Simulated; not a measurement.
# The cost of calculations on PdSb

The system is a crystal of composition PdSb. A relaxation of cell and atoms at the r²SCAN level (2 atoms, 6×6×4 k mesh) took 18 s, on 1 thread of an Arm Neoverse V2. Every run below took under five minutes.

Starting cell: 2 atoms, space group P4/mmm, edges of 3.151, 3.151 and 4.130 Å, angles of 90°, 20.50 Å³ per atom. Relaxations of cell and atoms, run with an electronic-structure code. Settings: no spin polarisation.
- PBE (plane waves to 420 eV with PAW; 18×18×14 mesh): 2.8 min on 1 thread of an Intel Xeon at 2.6 GHz (Ice Lake); relaxed volume 19.87 Å³/atom, no gap
- r²SCAN (plane waves to 500 eV with PAW; 6×6×4 mesh): 18 s on 1 thread of an Arm Neoverse V2; relaxed volume 19.39 Å³/atom, no gap

No ratio is drawn from the two times, since the runs differ in hardware and settings.

The r²SCAN run was launched with `dft run input.yaml --threads 1 --pin off --max-ram 3072MiB --backend cpu --events-out ev --progress --plain --runs-dir out`.

Each time is the wall time of a single run on a host shared with other jobs, which makes it rough. The times of the program are those of a development build of December 2026. The results hold for the settings shown, and need not be converged.
